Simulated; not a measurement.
# The cost of calculations on C18H8S8

C18H8S8 has 34 atoms, and is taken here with a charge of +1 and with spin multiplicity 2. A run at the PBE0-D4/def2-TZVP level (902 basis functions) took 25 s, on one NVIDIA H100 GPU and 2 threads of an AMD EPYC 7R13 (Zen 3). Every run below took under a minute.

Neighbour distances: C–S 1.74 to 1.77 Å, C–C 1.39 to 1.44 Å, S–H 1.37 Å, C–H 1.10 Å. Single points, run with an electronic-structure code. Settings: def2-TZVP (902 functions); unrestricted; no search from other starts; density fitting. Each one ran with one NVIDIA H100 GPU and 2 threads of an AMD EPYC 7R13 (Zen 3).

| Method | Energy (hartree) | Wall time | Notes |
| --- | --- | --- | --- |
| PBE-D4 | −3874.26566 | 14 s | started from an earlier run |
| PBE0-D4 | −3874.52119 | 25 s |  |

No cost ratio is given, since the runs differ in settings.

The PBE0-D4 run was launched with `dft run in.yaml --threads 2 --pin off --events-out ev --progress --plain --max-ram 32768MiB --backend cuda --devices 0, --max-vram 18GiB`.

Each time is the wall time of a single run on a host shared with other jobs, which makes it rough. Other jobs may have used the GPU too. The program was a development build of December 2026, and later builds may differ in speed. The results hold for the settings shown, and need not be converged.
